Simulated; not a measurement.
# GaN2H7S: results and run times by method

GaN2H7S has 11 atoms, and is taken here as neutral and with spin multiplicity 1. A geometry optimisation at the B3LYP/def2-SVP level (113 basis functions) finished in 36 s, on 4 threads of an Arm Neoverse V1. Every run below took under a minute.

Neighbour distances at the start include: Ga–S 2.26 Å, Ga–N 1.82 to 1.83 Å, S–H 1.35 Å, N–H 1.01 to 1.02 Å. No bond of normal length joins GaN2H5S and H2, which come within 2.58 Å. Geometry optimisation, run with an electronic-structure code. Settings: def2-SVP (113 functions). B3LYP took 36 s on 4 threads of an Arm Neoverse V1. Result: energy −2436.41918 hartree, dipole 2.16 D.

Neighbour distances at the start include: Ga–S 2.26 Å, Ga–N 1.84 Å, S–H 1.36 Å, N–H 1.02 Å. No bond of normal length joins GaN2H5S and H2, which come within 2.55 Å. Geometry optimisation, computed with an electronic-structure code. Settings: def2-SVP (113 functions). PBE took 19 s on 2 threads of an Intel Xeon 6975P-C (Granite Rapids). Result: energy −2435.73932 hartree, dipole 2.06 D.

The B3LYP run was launched with `dft run input.yaml --threads 4 --pin off --max-ram 5120MiB --backend cpu --events-out ev --progress --plain --runs-dir out`.

Times are wall-clock times, each measured once on a shared host, where other jobs can slow it. The times of the program are those of a development build of December 2026. Unless noted, its times include a search for a lower state from other starts. Results belong to these settings; their convergence is not shown here.
